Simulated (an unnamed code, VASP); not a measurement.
# How long does r²SCAN take for Al8SiP7?

The system is a supercell of composition Al8SiP7. A run at the r²SCAN level (16 atoms, 4×4×4 k mesh) took 18 min in VASP, with 1 MPI rank on an Intel Xeon.

Cell: 16 atoms, edges of 7.736 Å, angles of 60°, 20.46 Å³ per atom. Single point with forces, stress and populations, run with the unnamed code. Settings: plane waves to 420 eV with PAW; a 2×2×2 shifted k mesh; spin-polarised; PBEsol. Result: no gap, largest force 1.974 eV/Å.

The forces show that the atoms are well away from equilibrium.

Another structure of this composition: 16 atoms, edges of 7.662 Å, angles of 60°, 19.88 Å³ per atom. Single point with forces, stress, populations and fields on a grid, computed with VASP 6.6.1. Settings: plane waves to 440 eV with PAW (Al, P, Si); a 4×4×4 k mesh; spin-polarised. r²SCAN took 18 min with 1 MPI rank on an Intel Xeon. Result: no gap, pressure 4.6 GPa, largest force 0.581 eV/Å.

The forces show that the atoms are well away from equilibrium. The time of r²SCAN includes a first step with PBE, which took 4.3 min.

Each step of the r²SCAN run was launched with `mpirun -np 1 vasp_std > vasp.out`.

Each time is the wall time of a single run on a shared host, where other jobs can slow it. The 2×2×2 mesh is coarse, and a denser one would cost more. Some runs may not have reached the lowest state. The results hold for the settings shown, and need not be converged.
